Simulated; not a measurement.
# The cost of calculations on C34H34Si2

C34H34Si2 (SMILES C[Si](C)(C)C#Cc1ccc(-c2ccc(-c3ccc(-c4ccc(C#C[Si](C)(C)C)cc4)cc3)cc2)cc1) has 70 atoms, and is taken here as neutral and with spin multiplicity 1. A run at the PBE0-D4/def2-SVP level (682 basis functions) finished in 9.0 s, on one NVIDIA H100 GPU and 2 threads of an AMD EPYC 7R13 (Zen 3), building on an earlier run. Every run below took under a minute.

Neighbour distances: Si–C 1.85 to 1.89 Å, C–C 1.24 to 1.48 Å, C–H 1.10 to 1.11 Å. Single points, computed with an electronic-structure code. Settings: def2-SVP (682 functions); no search from other starts; density fitting; started from an earlier run. Hardware for each run: one NVIDIA H100 GPU and 2 threads of an AMD EPYC 7R13 (Zen 3).
- PBE-D4: 8.5 s; energy −1892.04160 hartree, HOMO–LUMO gap 2.62 eV
- r²SCAN-D4 (also forces): 12 s; energy −1893.16247 hartree, HOMO–LUMO gap 2.81 eV
- PBE0-D4: 9.0 s; energy −1892.24106 hartree, HOMO–LUMO gap 4.10 eV

No ratio to PBE-D4 is drawn for r²SCAN-D4 or PBE0-D4, because of different settings or a start from an earlier run.

The PBE0-D4 run was launched with `dft run in.yaml --threads 2 --pin off --events-out ev --progress --plain --max-ram 32768MiB --backend cuda --devices 0, --max-vram 18GiB`.

Times are wall-clock times, each measured once on a shared host, where other jobs can slow it. Other jobs may have used the GPU too. The times of the program are those of a development build of December 2026. The results hold for the settings shown, and need not be converged.
